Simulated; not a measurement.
# The cost of calculations on AlH3O3

The system is a crystal of composition AlH3O3. A run at the r²SCAN level (14 atoms, 6×6×5 k mesh) needed 71 s, on 1 thread of an Arm Neoverse V1.

Cell: 14 atoms, space group Cm, edges of 5.173, 5.173 and 4.785 Å, angles of 90.3°, 90.3° and 121.6°, 7.79 Å³ per atom. Single points with forces, stress, populations and field gradients, run with an electronic-structure code. Settings: a 6×6×5 k mesh; no spin polarisation. Each one ran with 1 thread of an Arm Neoverse V1.

| Method | Basis | Gap (eV) | Pressure (GPa) | Largest force (eV/Å) | Wall time | Notes |
| --- | --- | --- | --- | --- | --- | --- |
| PBE | PAW, 420 eV | 4.75 | −0.2 | 0.211 | 32 s | also fields on a grid |
| r²SCAN | PAW, 500 eV | 5.44 | −5.4 | 0.519 | 71 s |  |

No cost ratio is given, since the runs differ in settings.

The r²SCAN run was launched with `dft run input.yaml --threads 1 --pin off --max-ram 2560MiB --backend cpu --events-out ev --progress --plain --runs-dir out`.

Each time is the wall time of a single run on a host shared with other jobs, which makes it rough. The times of the program are those of a development build of December 2026. Gaps are read on the k mesh, which can miss the band edges. The results hold for the settings shown, and need not be converged.
